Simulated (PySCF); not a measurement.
# The cost of calculations on C2H12Ge2Si

C2H12Ge2Si (SMILES C[SiH](C)[GeH2][GeH3]) has 17 atoms, and is taken here as neutral and with spin multiplicity 1. A TDDFT calculation at the B3LYP/def2-SVPD level (236 basis functions) needed 1.8 min in PySCF, on 1 thread of an Arm Neoverse N1. Every run below took under five minutes.

Neighbour distances include: Ge–Ge 2.39 Å, Ge–Si 2.37 Å, Si–C 1.90 Å, Ge–H 1.50 to 1.52 Å. TDDFT calculation with polarisability, computed with PySCF 2.14.0 (with in-house routines). Settings: def2-SVPD (236 functions); density fitting. B3LYP (8 singlets and 3 triplets) took 1.8 min on 1 thread of an Arm Neoverse N1. Result: lowest singlet excitation 6.49 eV, HOMO–LUMO gap 7.10 eV.

The geometry is the same as above. NMR calculation with field gradients and fields on a grid, run with PySCF 2.14.0 (with in-house routines). Settings: pcSseg-1 (200 functions); density fitting. PBE0 took 87 s on 1 thread of an Arm Neoverse N1. Result: mean C shielding 189.9 ppm, mean H shielding 29.83 ppm, HOMO–LUMO gap 7.76 eV.

Times are wall-clock times, each measured once on a host shared with other jobs, which makes it rough. The results hold for the settings shown, and need not be converged.
